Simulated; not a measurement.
# Timings for USiSe: PBE and HSE06

The system is a crystal of composition USiSe. A run at the HSE06 level (6 atoms, 6×6×6 k mesh) took 3.4 min, on 8 threads of an Arm Neoverse V1, building on an earlier run. Every run below took under five minutes.

Cell: 6 atoms, space group I4/mmm, edges of 9.228 Å, angles of 155.6°, 155.6° and 34.8°, 22.32 Å³ per atom. Single points with forces, stress and populations, computed with an electronic-structure code. Settings: plane waves to 420 eV with PAW; a 6×6×6 k mesh; spin-polarised. Each run used 8 threads of an Arm Neoverse V1.

| Method | Gap (eV) | Pressure (GPa) | Largest force (eV/Å) | Net moment (μB) | Wall time | Notes |
| --- | --- | --- | --- | --- | --- | --- |
| PBE | none | −5.1 | 0.424 | 3.99 | 9.1 s | also fields on a grid |
| HSE06 | none | −3.9 | 0.194 | 3.94 | 3.4 min | started from an earlier run; also DOS |

No ratio is drawn from the two times, since the runs differ in settings.

The HSE06 run was launched with `dft run input.yaml --threads 8 --pin off --max-ram 12288MiB --backend cpu --events-out ev --progress --plain --runs-dir out`.

Each time is the wall time of a single run on a shared host, where other jobs can slow it. The times of the program are those of a development build of December 2026. With spin, its times can include a search for a lower state. Some runs may not have reached the lowest state. Results belong to these settings; their convergence is not shown here.
